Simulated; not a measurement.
# CH5SbSi at 11 levels of theory: results, times and hardware

CH5SbSi (SMILES [CH2]1[SiH2][SbH]1) has 8 atoms, and is taken here as neutral and with spin multiplicity 1. A run at the CCSD(T)/def2-TZVPP level (193 basis functions) needed 40 s, on 2 threads of an Intel Xeon 6975P-C (Granite Rapids). Every run below took under a minute.

Neighbour distances include: Si–Sb 2.51 Å, C–Sb 2.25 Å, Si–C 1.84 Å, Sb–H 1.71 Å. Single points, run with an electronic-structure code. Settings: core potential. Each run used 2 threads of an Intel Xeon 6975P-C (Granite Rapids).

| Method | Basis | Energy (hartree) | Correlation energy (hartree) | HOMO–LUMO gap (eV) | Dipole (D) | Wall time | Notes |
| --- | --- | --- | --- | --- | --- | --- | --- |
| LDA | def2-TZVPP (193 functions) | −568.93527 | – | 4.11 | – | 1.2 s |  |
| BLYP-D4 | def2-TZVPP (193 functions) | −570.79115 | – | 4.06 | – | 2.5 s |  |
| B97M-V | def2-TZVPP (193 functions) | −570.78283 | – | 4.41 | – | 8.0 s |  |
| r²SCAN-D4 | def2-TZVPP (193 functions) | −570.90139 | – | 4.53 | 0.65 | 5.0 s | also forces |
| HSE06-D4 | def2-TZVPP (193 functions) | −570.68517 | – | 5.03 | – | 3.8 s |  |
| PBE0-D4 | def2-TZVPP (193 functions) | −570.69658 | – | 5.78 | – | 3.4 s |  |
| ωB97X-V | def2-TZVPP (193 functions) | −570.77722 | – | 9.69 | – | 8.0 s |  |
| PBE-QIDH | def2-TZVPP (193 functions) | −570.39839 | – | – | – | 6.0 s | 10 frozen orbitals |
| MP2 | def2-QZVPP (359 functions) | −569.88655 | −0.91314 | – | – | 21 s | 10 frozen orbitals |
| RPA@PBE | def2-TZVPP (193 functions) | −569.94653 | −1.02784 | – | – | 6.0 s | 10 frozen orbitals |
| CCSD(T) | def2-TZVPP (193 functions) | −569.66143 | −0.70040 | – | – | 40 s | 10 frozen orbitals |

On like hardware and at like settings, PBE-QIDH/def2-TZVPP took about 5.2 times as long as LDA/def2-TZVPP, RPA@PBE/def2-TZVPP about 5.2 times and CCSD(T)/def2-TZVPP about 35 times. No ratio to LDA/def2-TZVPP is drawn for r²SCAN-D4/def2-TZVPP or MP2/def2-QZVPP, since the runs differ in settings.

The CCSD(T)/def2-TZVPP run was launched with `dft run in.yaml --threads 2 --pin off --events-out ev --progress --plain --max-ram 4352MiB`.

Times are wall-clock times, each measured once on a host shared with other jobs, which makes it rough. The times of the program are those of a development build of December 2026. Unless noted, its times include a search for a lower state from other starts. The results hold for the settings shown, and need not be converged.
